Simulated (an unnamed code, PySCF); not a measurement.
# Timings for C3H6Cl: r²SCAN and more

C3H6Cl (SMILES [CH2]CCCl) has 10 atoms, and is taken here as neutral and with spin multiplicity 2.

Neighbour distances: C–Cl 1.79 Å, C–C 1.47 to 1.52 Å, C–H 1.07 to 1.10 Å. Single points, computed with the unnamed code. Settings: unrestricted. Each run used 2 threads of an Arm Neoverse V2.
- r²SCAN-D4 (def2-SVP, 90 functions; no search from other starts): 2.6 s; energy −577.73262 hartree
- HF (STO-3G, 30 functions): 0.12 s; energy −570.23913 hartree

No cost ratio is given, since the runs differ in settings.

Another geometry was used too. Neighbour distances: C–Cl 1.79 Å, C–C 1.48 to 1.52 Å, C–H 1.09 to 1.11 Å. Single point, run with PySCF 2.14.0 (with in-house routines). Settings: def2-TZVPD (211 functions); unrestricted; density fitting; PBE0-D3(BJ). Result: energy −577.83366 hartree, dipole 2.04 D.

The r²SCAN-D4/def2-SVP run was launched with `dft run input.yaml --threads 2 --pin off --max-ram 4350MiB --events-out events.jsonl --progress --plain --runs-dir runs`.

Each time is the wall time of a single run on a shared host, where other jobs can slow it. The unnamed code was a development build of December 2026, and later builds may differ in speed. Unless noted, its times include a search for a lower state from other starts. The results hold for the settings shown, and need not be converged.
